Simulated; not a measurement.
CuO2: results and run times by method

CuO2 has 3 atoms, and is taken here with a charge of −1 and with spin multiplicity 3, which need not be its ground state. A run at the CCSD(T)/def2-TZVPPD level (147 basis functions) took 64 s, on 4 threads of an Arm Neoverse V1, building on an earlier run.

Neighbour distances: Cu–O 1.68 Å. Single points, run with an electronic-structure code. Settings: unrestricted; started from an earlier run. Each run used 4 threads of an Arm Neoverse V1.

Method      Basis                        Energy (hartree)  Correlation energy (hartree)  Wall time  Notes
PBE-D4      def2-TZVPD (128 functions)   −1790.64700       –                             1.4 s      no search from other starts
revPBE-D4   def2-TZVPD (128 functions)   −1790.89679       –                             1.4 s      no search from other starts
B97M-V      def2-TZVPD (128 functions)   −1790.63084       –                             16 s       no search from other starts
r²SCAN-D4   def2-TZVPD (128 functions)   −1790.94590       –                             4.5 s      no search from other starts
PBE0-D4     def2-TZVPD (128 functions)   −1790.59187       –                             17 s
r²SCAN0-D4  def2-TZVPD (128 functions)   −1790.83208       –                             19 s       no search from other starts
r²SCANh-D4  def2-TZVPD (128 functions)   −1790.89725       –                             53 s       no search from other starts
PBE-QIDH    def2-TZVPD (128 functions)   −1790.26660       –                             31 s       11 frozen orbitals; no search from other starts
MP2         def2-TZVPD (128 functions)   −1789.50382       −0.85035                      2.8 s      11 frozen orbitals; no search from other starts
RPA@PBE     def2-TZVPD (128 functions)   −1789.85856       −1.37868                      2.2 s      11 frozen orbitals; no search from other starts
CCSD(T)     def2-TZVPPD (147 functions)  −1789.60900       −0.95334                      64 s       11 frozen orbitals; no search from other starts

No ratio to PBE-D4/def2-TZVPD is drawn for the higher levels, because of different settings or a start from an earlier run. ⟨S²⟩ of the unrestricted determinant reaches 2.43, against 2.00 for a pure spin state. The T1 diagnostic reaches 0.091, so coupled cluster is less dependable here than usual.

The CCSD(T)/def2-TZVPPD run was launched with:
    dft run in.yaml --threads 4 --pin off --events-out ev --progress --plain --max-ram 3916MiB

Each time is the wall time of a single run on a shared host, where other jobs can slow it. The times of the program are those of a development build of December 2026. Unless noted, its times include a search for a lower state from other starts. Results belong to these settings; their convergence is not shown here.
